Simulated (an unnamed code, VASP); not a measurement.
# The cost of calculations on Ga5Al3P8

The system is a periodic cell of composition Ga5Al3P8. A run at the HSE06 level (96 atoms, 1×1×1 k mesh) took 39 s in the unnamed code, on one NVIDIA GB200 GPU and 8 threads of an Arm Neoverse V2.

Cell: 96 atoms, space group P1, edges of 11.521, 13.319 and 12.662 Å, angles of 90°, 20.24 Å³ per atom. Single point with forces, populations and analysis of states, run with the unnamed code. Settings: plane waves to 420 eV with PAW; a 1×1×1 k mesh; no spin polarisation. HSE06 took 39 s on one NVIDIA GB200 GPU and 8 threads of an Arm Neoverse V2. Result: gap 2.37 eV, largest force 0.132 eV/Å.

The cell is the same as above. Single point with forces, stress and fields on a grid, run with VASP 6.6.1. Settings: plane waves to 500 eV with PAW (Al, Ga_d, P); a 1×1×1 shifted k mesh; no spin polarisation; symmetry off; PBEsol. Result: gap 1.78 eV, pressure 0.0 GPa, largest force 0.021 eV/Å.

The HSE06 run was launched with `dft run in.yaml --threads 8 --pin off --max-ram 118750MiB --runs-dir r --events-out ev --progress --plain --backend cuda --devices 0, --max-vram 170GiB`.

Each time is the wall time of a single run on a shared host, where other jobs can slow it. Other jobs may have used the GPU too. The times of the unnamed code are those of a development build of December 2026. Gaps are read on the k mesh, which can miss the band edges. The results hold for the settings shown, and need not be converged.
